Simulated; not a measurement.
# The cost of calculations on ZnSiNH2Cl

ZnSiNH2Cl has 6 atoms, and is taken here as neutral and with spin multiplicity 1. A run at the r²SCAN-D4/def2-SVP level (91 basis functions) needed 2.1 s, on 2 threads of an Arm Neoverse V2. Every run below took under ten seconds.

Neighbour distances include: Zn–Si 2.49 Å, Si–Cl 2.07 Å, Si–N 1.62 Å, Si–H 1.46 Å. Single points, computed with an electronic-structure code. Each one ran with 2 threads of an Arm Neoverse V2.
- r²SCAN-D4 (def2-SVP, 91 functions; no search from other starts): 2.1 s; energy −2584.40216 hartree, HOMO–LUMO gap 2.65 eV
- HF (STO-3G, 43 functions): 1.4 s; energy −2552.25006 hartree

No cost ratio is given, since the runs differ in settings.

The r²SCAN-D4/def2-SVP run was launched with `dft run input.yaml --threads 2 --pin off --max-ram 4350MiB --events-out events.jsonl --progress --plain --runs-dir runs`.

Each time is the wall time of a single run on a host shared with other jobs, which makes it rough. The program was a development build of December 2026, and later builds may differ in speed. Unless noted, its times include a search for a lower state from other starts. Results belong to these settings; their convergence is not shown here.
